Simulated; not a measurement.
# The cost of calculations on MgBH3O

MgBH3O has 6 atoms, and is taken here as neutral and with spin multiplicity 1. A run at the CCSD(T)/def2-TZVPP level (136 basis functions) needed 15 s, on 2 threads of an Arm Neoverse V2. Every run below took under a minute.

Neighbour distances: B–O 1.35 Å, O–H 0.96 Å, B–H 1.20 Å. No bond of normal length joins BH3O and Mg, which come within 3.17 Å. Single points, run with an electronic-structure code. Settings: def2-TZVPP (136 functions). Each run used 2 threads of an Arm Neoverse V2.
- PBE-D4: 1.1 s; energy −301.76927 hartree
- r²SCAN-D4: 2.2 s; energy −301.92693 hartree
- B3LYP-D4: 1.4 s; energy −302.05826 hartree
- PBE0-D4: 1.2 s; energy −301.79381 hartree, HOMO–LUMO gap 4.17 eV
- ωB97M-V: 4.6 s; energy −301.96672 hartree
- CCSD(T) (3 frozen orbitals): 15 s; energy −301.55995 hartree, correlation energy −0.58752 hartree

On like hardware and at like settings, r²SCAN-D4 took about 2.1 times as long as PBE-D4, ωB97M-V about 4.3 times and CCSD(T) about 14 times.

The CCSD(T) run was launched with `dft run in.yaml --threads 2 --pin off --events-out ev --progress --plain --max-ram 4352MiB`.

Times are wall-clock times, each measured once on a shared host, where other jobs can slow it. The times of the program are those of a development build of December 2026. Unless noted, its times include a search for a lower state from other starts. The results hold for the settings shown, and need not be converged.
